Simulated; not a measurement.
# How long does r²SCAN take for C6H3BrF2?

C6H3BrF2 (SMILES C#CC#CC(F)(F)CBr) has 12 atoms, and is taken here as neutral and with spin multiplicity 1. A run at the r²SCAN-D4/def2-SVP level (159 basis functions) took 2.2 s, on 4 threads of an Arm Neoverse V2. Every run below took under ten seconds.

Neighbour distances: C–Br 1.95 Å, C–F 1.36 Å, C–C 1.20 to 1.53 Å, C–H 1.05 to 1.09 Å. Single points, run with an electronic-structure code. Each run used 4 threads of an Arm Neoverse V2.
- r²SCAN-D4 (def2-SVP, 159 functions; no search from other starts): 2.2 s; energy −3003.28104 hartree
- HF (STO-3G, 61 functions): 0.30 s; energy −2966.74957 hartree

No cost ratio is given, since the runs differ in settings.

The r²SCAN-D4/def2-SVP run was launched with `dft run input.yaml --threads 4 --pin off --max-ram 7830MiB --events-out events.jsonl --progress --plain --runs-dir runs`.

Each time is the wall time of a single run on a shared host, where other jobs can slow it. The times of the program are those of a development build of December 2026. Unless noted, its times include a search for a lower state from other starts. The results hold for the settings shown, and need not be converged.
